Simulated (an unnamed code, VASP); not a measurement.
# LiLa8Ga7O23 at 2 levels of theory: results, times and hardware

The system is a supercell of composition LiLa8Ga7O23. A run at the HSE06 level (39 atoms, 1×1×1 shifted k mesh) finished in 56 s in the unnamed code, on 8 threads of an Intel Xeon 6975P-C (Granite Rapids).

Cell: 39 atoms, edges of 7.729 Å, angles of 90°, 11.84 Å³ per atom. Single point with forces, populations and analysis of states, run with the unnamed code. Settings: plane waves to 420 eV with PAW; a 1×1×1 shifted k mesh; no spin polarisation; symmetry off. HSE06 took 56 s on 8 threads of an Intel Xeon 6975P-C (Granite Rapids). Result: gap 4.67 eV, largest force 0.233 eV/Å.

Cell: 39 atoms, edges of 7.729 Å, angles of 90°, 11.84 Å³ per atom. Its atoms' positions may differ from those above. Single point with forces and stress, run with VASP 6.6.1. Settings: plane waves to 520 eV with PAW (Ga_d, La, Li_sv, O); a 1×1×1 shifted k mesh; no spin polarisation; symmetry off; PBEsol with 1 MPI rank on an Intel Xeon Platinum 8259CL (Cascade Lake). Result: gap 3.03 eV, largest force 0.068 eV/Å.

The HSE06 run was launched with `dft run in.yaml --threads 8 --pin off --max-ram 13300MiB --runs-dir r --events-out ev --progress --plain`.

Times are wall-clock times, each measured once on a host shared with other jobs, which makes it rough. The times of the unnamed code are those of a development build of December 2026. Gaps lie between the cell's highest filled and lowest empty level on the k mesh. The 1×1×1 mesh is coarse, and a denser one would cost more. Results belong to these settings; their convergence is not shown here.
